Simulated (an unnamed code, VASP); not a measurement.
# Timings for NaScTe2: PBE, HSE06 and more

The system is a crystal of composition NaScTe2. A run at the HSE06 level (4 atoms, 4×4×4 k mesh) needed 73 min in VASP, with 1 MPI rank on an Intel Xeon (Emerald Rapids).

Cell: 4 atoms, space group P4/mmm, edges of 4.310, 4.310 and 5.899 Å, angles of 90°, 27.40 Å³ per atom. Single points with forces and stress, computed with VASP 6.6.1. Settings: no spin polarisation.

| Method | Basis | k mesh | Gap (eV) | Pressure (GPa) | Wall time | Hardware |
| --- | --- | --- | --- | --- | --- | --- |
| LDA | PAW (Na_pv, Sc_sv, Te), 520 eV | 6×6×4 | none | −3.2 | 1.8 min | 1 MPI rank, Intel Xeon Platinum 8259CL (Cascade Lake) |
| PBE | PAW (Na_pv, Sc_sv, Te), 520 eV | 6×6×4 | none | 0.5 | 1.7 min | 1 MPI rank, Intel Xeon Platinum 8259CL (Cascade Lake) |
| r²SCAN | PAW (Na_pv, Sc_sv, Te), 520 eV | 6×6×4 | none | 0.0 | 5.4 min | 1 MPI rank, Intel Xeon Platinum 8259CL (Cascade Lake) |
| HSE06 | PAW (Na_pv, Sc_sv, Te), 520 eV | 4×4×4 | 0.21 | −0.3 | 73 min | 1 MPI rank, Intel Xeon (Emerald Rapids) |
| PBE0 | PAW (Na_pv, Sc_sv, Te), 400 eV | 4×4×4 | 0.87 | −0.5 | 74 min | 1 MPI rank, AMD EPYC (Zen 3) |

On like hardware and at like settings, r²SCAN took about 3.1 times as long as PBE. No ratio to PBE is drawn for HSE06 or PBE0, since the runs differ in hardware and settings. The times of r²SCAN, HSE06 and PBE0 include a first step with PBE, which took 74 s, 26 s and 42 s.

Starting cell: 4 atoms, space group P4/mmm, edges of 4.246, 4.246 and 5.854 Å, angles of 90°, 26.39 Å³ per atom. Relaxation of cell and atoms, computed with the unnamed code. Settings: plane waves to 500 eV with PAW; a 6×6×4 k mesh; no spin polarisation; r²SCAN+rVV10. Result: relaxed volume 26.97 Å³/atom, no gap.

Each step of the HSE06 run was launched with `mpirun -np 1 vasp_std > vasp.out`.

Each time is the wall time of a single run on a host shared with other jobs, which makes it rough. Gaps are read on the k mesh, which can miss the band edges. The results hold for the settings shown, and need not be converged.
